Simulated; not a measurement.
Timings for C2HF3Si: BLYP, CCSD(T) and more

C2HF3Si (SMILES C#C[Si](F)(F)F) has 7 atoms, and is taken here as neutral and with spin multiplicity 1. A run at the CCSD(T)/def2-TZVPP level (211 basis functions) needed 1.7 min, on 4 threads of an Arm Neoverse V1. Every run below took under five minutes.

Neighbour distances: Si–F 1.57 Å, Si–C 1.79 Å, C–C 1.20 Å, C–H 1.07 Å. Single points, run with an electronic-structure code. Each one ran with 4 threads of an Arm Neoverse V1.

Method     Basis                       Energy (hartree)  Correlation energy (hartree)  HOMO–LUMO gap (eV)  Dipole (D)  Wall time  Notes
BLYP-D4    def2-TZVPP (211 functions)  −666.13501        –                             6.20                –           1.6 s
revPBE-D4  def2-TZVPP (211 functions)  −665.98647        –                             6.26                –           1.5 s
B97M-V     def2-TZVPP (211 functions)  −665.99084        –                             6.76                –           6.5 s
r²SCAN-D4  def2-TZVPP (211 functions)  −665.97788        –                             6.74                2.44        3.6 s      also forces
HSE06-D4   def2-TZVPP (211 functions)  −665.64304        –                             7.69                –           2.4 s
LC-ωPBE    def2-TZVPP (211 functions)  −665.84554        –                             13.70               –           2.0 s
PBE0-D4    def2-TZVPP (211 functions)  −665.66575        –                             8.48                –           2.3 s
PBE-QIDH   def2-TZVPP (211 functions)  −665.53739        –                             –                   –           4.0 s      10 frozen orbitals
MP2        def2-QZVPP (385 functions)  −665.19647        −1.24941                      –                   –           13 s       10 frozen orbitals
RPA@PBE    def2-TZVPP (211 functions)  −665.58329        −1.73380                      –                   –           3.6 s      10 frozen orbitals
CCSD(T)    def2-TZVPP (211 functions)  −665.11714        −1.19755                      –                   –           1.7 min    10 frozen orbitals

With matching settings and hardware, PBE-QIDH/def2-TZVPP took about 2.5 times as long as BLYP-D4/def2-TZVPP, RPA@PBE/def2-TZVPP about 2.2 times and CCSD(T)/def2-TZVPP about 63 times. No ratio to BLYP-D4/def2-TZVPP is drawn for r²SCAN-D4/def2-TZVPP or MP2/def2-QZVPP, since the runs differ in settings.

The CCSD(T)/def2-TZVPP run was launched with:
    dft run in.yaml --threads 4 --pin off --events-out ev --progress --plain --max-ram 10444MiB

Each time is the wall time of a single run on a host shared with other jobs, which makes it rough. The times of the program are those of a development build of December 2026. Unless noted, its times include a search for a lower state from other starts. The results hold for the settings shown, and need not be converged.
